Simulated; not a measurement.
# Be3: results and run times by method

Be3 has 3 atoms, and is taken here with a charge of +1 and with spin multiplicity 2. A run at the CCSD(T)/def2-TZVPP level (57 basis functions) finished in 0.60 s, on 4 threads of an Arm Neoverse V2, building on an earlier run. Every run below took under ten seconds.

Neighbour distances: Be–Be 2.20 Å. Single points, run with an electronic-structure code. Settings: unrestricted. Hardware for each run: 4 threads of an Arm Neoverse V2.

| Method | Basis | Energy (hartree) | Correlation energy (hartree) | Wall time | Notes |
| --- | --- | --- | --- | --- | --- |
| PBE | def2-TZVP (57 functions) | −43.68502 | – | 0.60 s | no search from other starts; started from an earlier run |
| r²SCAN | def2-TZVP (57 functions) | −43.75114 | – | 1.4 s | no search from other starts; started from an earlier run |
| PBE0 | def2-TZVP (57 functions) | −43.69864 | – | 3.6 s |  |
| CCSD(T) | def2-TZVPP (57 functions) | −43.69146 | −0.19440 | 0.60 s | no frozen orbitals; no search from other starts; started from an earlier run |

No ratio to PBE/def2-TZVP is drawn for r²SCAN/def2-TZVP, PBE0/def2-TZVP or CCSD(T)/def2-TZVPP, because of different settings or a start from an earlier run. ⟨S²⟩ of the unrestricted determinant reaches 1.43, against 0.75 for a pure spin state. The T1 diagnostic reaches 0.089, so coupled cluster is less dependable here than usual.

The CCSD(T)/def2-TZVPP run was launched with `dft run in.yaml --threads 4 --pin off --events-out ev --progress --plain --max-ram 3916MiB`.

Times are wall-clock times, each measured once on a shared host, where other jobs can slow it. The times of the program are those of a development build of December 2026. Unless noted, its times include a search for a lower state from other starts. Results belong to these settings; their convergence is not shown here.
